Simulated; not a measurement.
# How long does CCSD(T) take for CH2Cl?

CH2Cl has 4 atoms, and is taken here with a charge of +1 and with spin multiplicity 1. A run at the CCSD(T)/def2-TZVPP level (101 basis functions) took 1.4 s, on 2 threads of an Arm Neoverse V2.

Neighbour distances: C–Cl 1.63 Å, Cl–H 1.38 Å. Single points, computed with an electronic-structure code. Settings: def2-TZVPP (101 functions). Hardware for each run: 2 threads of an Arm Neoverse V2.
- PBE-D4: 0.90 s; energy −498.63613 hartree
- r²SCAN-D4: 1.1 s; energy −498.80906 hartree
- B3LYP-D4: 0.50 s; energy −498.88079 hartree
- PBE0-D4: 0.55 s; energy −498.66012 hartree, HOMO–LUMO gap 3.87 eV
- ωB97M-V: 1.9 s; energy −498.81243 hartree
- CCSD(T) (6 frozen orbitals): 1.4 s; energy −498.28625 hartree, correlation energy −0.40601 hartree

At the same numerical settings on the same kind of machine, ωB97M-V took about 1.9 times as long as r²SCAN-D4, and CCSD(T) about 1.3 times. No ratio to r²SCAN-D4 is drawn for B3LYP-D4 or PBE0-D4, because of a very short run.

The CCSD(T) run was launched with `dft run in.yaml --threads 2 --pin off --events-out ev --progress --plain --max-ram 4352MiB`.

Times are wall-clock times, each measured once on a shared host, where other jobs can slow it. The program was a development build of December 2026, and later builds may differ in speed. Unless noted, its times include a search for a lower state from other starts. Results belong to these settings; their convergence is not shown here.
